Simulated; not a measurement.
# What HF and r²SCAN cost for LiSiOBr

LiSiOBr has 4 atoms, and is taken here as neutral and with spin multiplicity 1. A run at the r²SCAN-D4/def2-SVP level (73 basis functions) finished in 2.5 s, on 2 threads of an Intel Xeon at 2.5 GHz (Skylake/Cascade Lake). Every run below took under ten seconds.

Neighbour distances: Li–Br 2.31 Å, Si–O 1.51 Å, Li–Si 2.69 Å, Li–O 1.78 Å. Single points, computed with an electronic-structure code. Hardware for each run: 2 threads of an Intel Xeon at 2.5 GHz (Skylake/Cascade Lake).

| Method | Basis | Energy (hartree) | Wall time | Notes |
| --- | --- | --- | --- | --- |
| r²SCAN-D4 | def2-SVP (73 functions) | −2945.97663 | 2.5 s | no search from other starts |
| HF | STO-3G (37 functions) | −2911.58983 | 0.64 s |  |

No cost ratio is given, since the runs differ in settings.

The r²SCAN-D4/def2-SVP run was launched with `dft run input.yaml --threads 2 --pin off --max-ram 4350MiB --events-out events.jsonl --progress --plain --runs-dir runs`.

Times are wall-clock times, each measured once on a shared host, where other jobs can slow it. The times of the program are those of a development build of December 2026. Unless noted, its times include a search for a lower state from other starts. The results hold for the settings shown, and need not be converged.
